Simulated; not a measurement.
# CuSiSbHO at 2 levels of theory: results, times and hardware

CuSiSbHO has 5 atoms, and is taken here with a charge of −1 and with spin multiplicity 1. A run at the r²SCAN-D4/def2-SVPD level (121 basis functions) took 5.1 s, on 2 threads of an Intel Xeon Platinum 8488C (Sapphire Rapids). Every run below took under ten seconds.

Neighbour distances include: Cu–Sb 2.24 Å, Cu–Si 2.28 Å, Cu–O 1.86 Å, Si–O 1.54 Å. Single points, run with an electronic-structure code. Each one ran with 2 threads of an Intel Xeon Platinum 8488C (Sapphire Rapids).
- r²SCAN-D4 (def2-SVPD, 121 functions; no search from other starts; core potential): 5.1 s; energy −2245.76980 hartree, HOMO–LUMO gap 0.75 eV
- HF (STO-3G, 60 functions): 9.3 s; energy −8231.52747 hartree

No cost ratio is given, since the runs differ in settings. The highest filled level lies above zero in at least one run, where the extra charge is then held only by the finite basis.

The r²SCAN-D4/def2-SVPD run was launched with `dft run input.yaml --threads 2 --pin off --max-ram 4350MiB --events-out events.jsonl --progress --plain --runs-dir runs`.

Each time is the wall time of a single run on a host shared with other jobs, which makes it rough. The times of the program are those of a development build of December 2026. Unless noted, its times include a search for a lower state from other starts. The results hold for the settings shown, and need not be converged.
